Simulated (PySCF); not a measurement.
# C4H3O: results and run times by method

C4H3O (SMILES [c]1ccco1) has 8 atoms, and is taken here as neutral and with spin multiplicity 2. A run at the HSE06/def2-TZVP level (173 basis functions) needed 27 s in PySCF, on 1 thread of an Arm Neoverse N1.

Neighbour distances: C–O 1.32 to 1.37 Å, C–C 1.36 to 1.44 Å, C–H 1.09 Å. Single points, computed with PySCF 2.14.0 (with in-house routines). Settings: def2-TZVP (173 functions); unrestricted; density fitting. Each one ran with 1 thread of an Arm Neoverse N1.
- LDA: 18 s; energy −227.47128 hartree, dipole 1.37 D
- r²SCAN-D3(BJ): 52 s; energy −229.29153 hartree, dipole 1.26 D
- B97-2: 18 s; energy −229.32742 hartree, dipole 1.32 D
- HSE06: 27 s; energy −229.16843 hartree, dipole 1.30 D
- PBE0-D3(BJ): 18 s; energy −229.15316 hartree, dipole 1.30 D

On like hardware and at like settings, PBE0-D3(BJ) took about as long as LDA. No ratio to LDA is drawn for r²SCAN-D3(BJ), since the runs differ in settings.

Times are wall-clock times, each measured once on a host shared with other jobs, which makes it rough. The results hold for the settings shown, and need not be converged.
